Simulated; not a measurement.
# The cost of calculations on SiH2SO2

SiH2SO2 has 6 atoms, and is taken here as neutral and with spin multiplicity 1. A run at the CCSD(T)/def2-TZVPP level (174 basis functions) finished in 26 s, on 2 threads of an Intel Xeon. Every run below took under a minute.

Neighbour distances include: Si–S 2.69 Å, S–O 1.60 Å, Si–O 1.54 Å, S–H 1.36 Å. Single points, computed with an electronic-structure code. Settings: def2-TZVPP (174 functions). Hardware for each run: 2 threads of an Intel Xeon.
- PBE-D4: 2.0 s; energy −838.96511 hartree
- r²SCAN-D4: 3.2 s; energy −839.29798 hartree
- B3LYP-D4: 2.5 s; energy −839.47089 hartree
- PBE0-D4: 2.8 s; energy −839.00572 hartree, HOMO–LUMO gap 5.63 eV
- ωB97M-V: 6.0 s; energy −839.34656 hartree
- CCSD(T) (12 frozen orbitals): 26 s; energy −838.24905 hartree, correlation energy −0.82934 hartree

At the same numerical settings on the same kind of machine, r²SCAN-D4 took about 1.6 times as long as PBE-D4, ωB97M-V about 3.0 times and CCSD(T) about 13 times.

The CCSD(T) run was launched with `dft run in.yaml --threads 2 --pin off --events-out ev --progress --plain --max-ram 4352MiB`.

Times are wall-clock times, each measured once on a shared host, where other jobs can slow it. The times of the program are those of a development build of December 2026. Unless noted, its times include a search for a lower state from other starts. The results hold for the settings shown, and need not be converged.
